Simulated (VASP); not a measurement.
# How long does r²SCAN take for Li6CuF8?

The system is a crystal of composition Li6CuF8. A run at the r²SCAN level (15 atoms, 7×7×7 k mesh) finished in 50 min in VASP, with 1 MPI rank on an Intel Xeon Platinum 8259CL (Cascade Lake).

Cell: 15 atoms, space group Fm-3m, edges of 5.867 Å, angles of 60°, 9.52 Å³ per atom. Single points with forces, stress, populations and field gradients, computed with VASP 6.6.1. Settings: a 7×7×7 k mesh; spin-polarised.

| Method | Basis | Gap (eV) | Pressure (GPa) | Largest force (eV/Å) | Net moment (μB) | Wall time | Hardware | Notes |
| --- | --- | --- | --- | --- | --- | --- | --- | --- |
| PBE+U | PAW (Cu, F, Li_sv), 650 eV | none | −1.4 | 0.144 | 1.00 | 9.8 min | 1 MPI rank, Intel Xeon 6975P-C (Granite Rapids) | U = 4 eV on Cu |
| r²SCAN | PAW (Cu, F, Li_sv), 520 eV | none | – | 0.261 | 1.00 | 50 min | 1 MPI rank, Intel Xeon Platinum 8259CL (Cascade Lake) |  |

No cost ratio is given, since the runs differ in hardware and settings. The time of r²SCAN includes a first step with PBE, which took 12 min.

Each step of the r²SCAN run was launched with `mpirun -np 1 vasp_std > vasp.out`.

Times are wall-clock times, each measured once on a host shared with other jobs, which makes it rough. Results belong to these settings; their convergence is not shown here.
